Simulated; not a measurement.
# The cost of calculations on CBrGe

CBrGe (SMILES [C]1[Ge-2][Br+]1) has 3 atoms, and is taken here with a charge of −1 and with spin multiplicity 1. A run at the CCSD(T)/def2-TZVPPD level (148 basis functions) finished in 1.9 min, on 2 threads of an Intel Xeon at 2.5 GHz (Skylake/Cascade Lake). Every run below took under five minutes.

Neighbour distances: Ge–Br 2.71 Å, C–Br 2.29 Å, Ge–C 1.85 Å. Single points, run with an electronic-structure code. Each one ran with 2 threads of an Intel Xeon at 2.5 GHz (Skylake/Cascade Lake).

| Method | Basis | Energy (hartree) | Correlation energy (hartree) | HOMO–LUMO gap (eV) | Wall time | Notes |
| --- | --- | --- | --- | --- | --- | --- |
| PBE0 | def2-TZVPD (148 functions) | −4688.60034 | – | 3.16 | 11 s | also forces |
| CCSD(T) | def2-TZVPPD (148 functions) | −4686.28152 | −0.71557 | – | 1.9 min | 19 frozen orbitals |

No cost ratio is given, since the runs differ in settings.

The CCSD(T)/def2-TZVPPD run was launched with `dft run input.yaml --threads 2 --pin off --max-ram 4350MiB --events-out events.jsonl --progress --plain --runs-dir runs`.

Times are wall-clock times, each measured once on a host shared with other jobs, which makes it rough. The program was a development build of December 2026, and later builds may differ in speed. Unless noted, its times include a search for a lower state from other starts. The results hold for the settings shown, and need not be converged.
